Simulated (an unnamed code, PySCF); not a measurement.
# The cost of calculations on C5H10OS

C5H10OS (SMILES CC1CCCS1=O) has 17 atoms, and is taken here as neutral and with spin multiplicity 1.

Neighbour distances: S–O 1.46 Å, C–S 1.87 to 1.88 Å, C–C 1.51 to 1.52 Å, C–H 1.09 Å. Single points, computed with the unnamed code. Hardware for each run: 4 threads of an Arm Neoverse V2.
- r²SCAN-D4 (def2-SVP, 152 functions; no search from other starts): 1.9 s; energy −669.41674 hartree
- HF (STO-3G, 49 functions): 0.18 s; energy −659.74069 hartree

No ratio is drawn from the two times, since the runs differ in settings.

Neighbour distances: S–O 1.46 Å, C–S 1.87 to 1.88 Å, C–C 1.51 to 1.52 Å, C–H 1.09 Å. NMR calculation, computed with PySCF 2.14.0 (with in-house routines). Settings: cc-pVDZ (152 functions); density fitting; B97-2. Result: mean C shielding 156.7 ppm, mean H shielding 29.95 ppm, HOMO–LUMO gap 7.05 eV.

The r²SCAN-D4/def2-SVP run was launched with `dft run input.yaml --threads 4 --pin off --max-ram 7830MiB --events-out events.jsonl --progress --plain --runs-dir runs`.

Times are wall-clock times, each measured once on a host shared with other jobs, which makes it rough. The unnamed code was a development build of December 2026, and later builds may differ in speed. Unless noted, its times include a search for a lower state from other starts. The results hold for the settings shown, and need not be converged.
